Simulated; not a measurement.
# C4H6N2O2 at 3 levels of theory: results, times and hardware

C4H6N2O2 (SMILES COc1cn(O)cn1) has 14 atoms, and is taken here as neutral and with spin multiplicity 1. A run at the CCSD(T)/def2-SVP level (142 basis functions) took 45 s, on 2 threads of an Intel Xeon Platinum 8488C (Sapphire Rapids).

Neighbour distances include: N–O 1.37 Å, C–O 1.35 to 1.42 Å, C–N 1.32 to 1.38 Å, C–C 1.39 Å. Single points, computed with an electronic-structure code. Hardware for each run: 2 threads of an Intel Xeon Platinum 8488C (Sapphire Rapids).
- MP2 (def2-TZVPP, 332 functions; 8 frozen orbitals): 17 s; energy −415.17147 hartree, correlation energy −1.51748 hartree
- CCSD(T) (def2-SVP, 142 functions; 8 frozen orbitals): 45 s; energy −414.48233 hartree, correlation energy −1.30850 hartree

No ratio is drawn from the two times, since the runs differ in settings.

Another geometry was used too. Neighbour distances include: N–O 1.38 Å, C–O 1.35 to 1.41 Å, C–N 1.31 to 1.37 Å, C–C 1.37 Å. Single point, computed with an electronic-structure code. Settings: def2-SVP (142 functions); no search from other starts. r²SCAN-D4 took 2.5 s on 2 threads of an Intel Xeon Platinum 8488C (Sapphire Rapids). Result: energy −415.37069 hartree, HOMO–LUMO gap 4.88 eV.

The CCSD(T)/def2-SVP run was launched with `dft run input.yaml --threads 2 --pin off --max-ram 5220MiB --events-out events.jsonl --progress --plain --runs-dir runs`.

Each time is the wall time of a single run on a shared host, where other jobs can slow it. The program was a development build of December 2026, and later builds may differ in speed. Unless noted, its times include a search for a lower state from other starts. Results belong to these settings; their convergence is not shown here.
